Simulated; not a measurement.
# How long does r²SCAN take for GaAlSiH3OCl?

GaAlSiH3OCl has 8 atoms, and is taken here as neutral and with spin multiplicity 1. A run at the r²SCAN-D4/def2-SVP level (115 basis functions) needed 4.5 s, on 2 threads of an AMD EPYC 7R43 (Zen 3). Every run below took under ten seconds.

Neighbour distances include: Ga–Cl 2.65 Å, Ga–O 2.00 Å, Al–Cl 2.10 Å, Al–Si 2.52 Å. Single points, run with an electronic-structure code. Each one ran with 2 threads of an AMD EPYC 7R43 (Zen 3).

| Method | Basis | Energy (hartree) | HOMO–LUMO gap (eV) | Wall time | Notes |
| --- | --- | --- | --- | --- | --- |
| r²SCAN-D4 | def2-SVP (115 functions) | −2993.36157 | 3.11 | 4.5 s | no search from other starts |
| HF | STO-3G (53 functions) | −2955.71762 | – | 2.2 s |  |

No ratio is drawn from the two times, since the runs differ in settings.

The r²SCAN-D4/def2-SVP run was launched with `dft run input.yaml --threads 2 --pin off --max-ram 4350MiB --events-out events.jsonl --progress --plain --runs-dir runs`.

Times are wall-clock times, each measured once on a host shared with other jobs, which makes it rough. The program was a development build of December 2026, and later builds may differ in speed. Unless noted, its times include a search for a lower state from other starts. Results belong to these settings; their convergence is not shown here.
